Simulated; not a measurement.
# NaBaF3 at 3 levels of theory: results, times and hardware

The system is a crystal of composition NaBaF3. A run at the HSE06 level (5 atoms, 4×4×4 k mesh) finished in 34 s, on 4 threads of an Arm Neoverse V1. Every run below took under a minute.

Cell: 5 atoms, space group Pm-3m, edges of 5.031 Å, angles of 90°, 25.47 Å³ per atom. Single points with forces and stress, run with an electronic-structure code. Settings: a 4×4×4 k mesh; no spin polarisation.
- PBE (plane waves to 420 eV with PAW): 0.71 s on 4 threads of an Arm Neoverse V1; gap 3.54 eV, pressure 0.5 GPa
- r²SCAN (plane waves to 500 eV with PAW): 3.2 s on 2 threads of an Arm Neoverse V2; gap 4.30 eV, pressure 0.0 GPa
- HSE06 (plane waves to 420 eV with PAW; also bands on a path): 34 s on 4 threads of an Arm Neoverse V1; gap 5.32 eV, pressure 0.0 GPa

No ratio to PBE is drawn for r²SCAN or HSE06, since the runs differ in hardware or settings. The gap is 1.78 eV wider with HSE06 than with PBE.

The HSE06 run was launched with `dft run input.yaml --threads 4 --pin off --max-ram 4608MiB --backend cpu --events-out ev --progress --plain --runs-dir out`.

Each time is the wall time of a single run on a host shared with other jobs, which makes it rough. The times of the program are those of a development build of December 2026. Gaps are read on the k mesh, which can miss the band edges. The results hold for the settings shown, and need not be converged.
